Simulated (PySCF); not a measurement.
# How long does B3LYP take for C3H12F2O3?

C3H12F2O3 (SMILES CO.CO.CO.FF) has 20 atoms, and is taken here as neutral and with spin multiplicity 1. An NMR calculation at the B3LYP/pcSseg-1 level (196 basis functions) took 30 s in PySCF, on 1 thread of an Arm Neoverse V1. Every run below took under a minute.

Neighbour distances: F–F 1.40 Å, C–O 1.40 to 1.41 Å, O–H 0.96 to 0.98 Å, C–H 1.09 to 1.10 Å. No bond of normal length joins F2, CH4O, CH4O and CH4O, which come within 1.87 Å. NMR calculations, run with PySCF 2.14.0 (with in-house routines). Settings: pcSseg-1 (196 functions); density fitting. Hardware for each run: 1 thread of an Arm Neoverse V1.

| Method | Mean C shielding (ppm) | Mean H shielding (ppm) | HOMO–LUMO gap (eV) | Wall time | Notes |
| --- | --- | --- | --- | --- | --- |
| B3LYP | 127.8 | 28.35 | 3.21 | 30 s |  |
| PBE0 | 134.0 | 28.30 | 3.93 | 36 s | also field gradients and a triplet excitation |

No cost ratio is given, since the runs differ in settings.

Each time is the wall time of a single run on a host shared with other jobs, which makes it rough. The results hold for the settings shown, and need not be converged.
